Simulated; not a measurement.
# C6H3N3: results and run times by method

C6H3N3 (SMILES N#Cc1c[nH]cc1C#N) has 12 atoms, and is taken here as neutral and with spin multiplicity 1. A run at the CCSD(T)/def2-SVP level (141 basis functions) took 33 s, on 2 threads of an Intel Xeon Platinum 8488C (Sapphire Rapids).

Neighbour distances: C–N 1.16 to 1.37 Å, C–C 1.39 to 1.45 Å, N–H 1.01 Å, C–H 1.09 Å. Single points, run with an electronic-structure code. Each one ran with 2 threads of an Intel Xeon Platinum 8488C (Sapphire Rapids).
- MP2 (def2-TZVPP, 321 functions; 9 frozen orbitals): 15 s; energy −393.91082 hartree, correlation energy −1.49259 hartree
- CCSD(T) (def2-SVP, 141 functions; 9 frozen orbitals): 33 s; energy −393.28720 hartree, correlation energy −1.31182 hartree

No cost ratio is given, since the runs differ in settings.

Another geometry was used too. Neighbour distances: C–N 1.15 to 1.35 Å, C–C 1.38 to 1.43 Å, N–H 1.01 Å, C–H 1.07 Å. Single point, run with an electronic-structure code. Settings: def2-SVP (141 functions); no search from other starts. r²SCAN-D4 took 1.7 s on 2 threads of an Intel Xeon Platinum 8488C (Sapphire Rapids). Result: energy −394.14438 hartree, HOMO–LUMO gap 4.90 eV.

The CCSD(T)/def2-SVP run was launched with `dft run input.yaml --threads 2 --pin off --max-ram 5220MiB --events-out events.jsonl --progress --plain --runs-dir runs`.

Times are wall-clock times, each measured once on a shared host, where other jobs can slow it. The times of the program are those of a development build of December 2026. Unless noted, its times include a search for a lower state from other starts. The results hold for the settings shown, and need not be converged.
